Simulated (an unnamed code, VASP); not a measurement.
# How long does r²SCAN take for PdAgF3?

The system is a crystal of composition PdAgF3. A relaxation of cell and atoms at the r²SCAN+rVV10 level (10 atoms, 6×6×6 k mesh) needed 22 s in the unnamed code, on 4 threads of an Arm Neoverse V1.

Starting cell: 10 atoms, space group Pm-3m, edges of 5.875 Å, angles of 60°, 14.34 Å³ per atom. Relaxation of cell and atoms, computed with the unnamed code. Further output: fields on a grid. Settings: plane waves to 500 eV with PAW; a 6×6×6 k mesh; no spin polarisation. r²SCAN+rVV10 took 22 s on 4 threads of an Arm Neoverse V1. Result: relaxed volume 14.31 Å³/atom, no gap.

The cell is the same as at the start above. Single point, run with VASP 6.6.1. Settings: plane waves to 600 eV with PAW (Ag, F, Pd); a 4×4×4 k mesh; no spin polarisation; PBEsol. Result: no gap, pressure −0.2 GPa.

The r²SCAN+rVV10 run was launched with `dft run input.yaml --threads 4 --pin off --max-ram 4608MiB --backend cpu --events-out ev --progress --plain --runs-dir out`.

Each time is the wall time of a single run on a shared host, where other jobs can slow it. The times of the unnamed code are those of a development build of December 2026. Results belong to these settings; their convergence is not shown here.
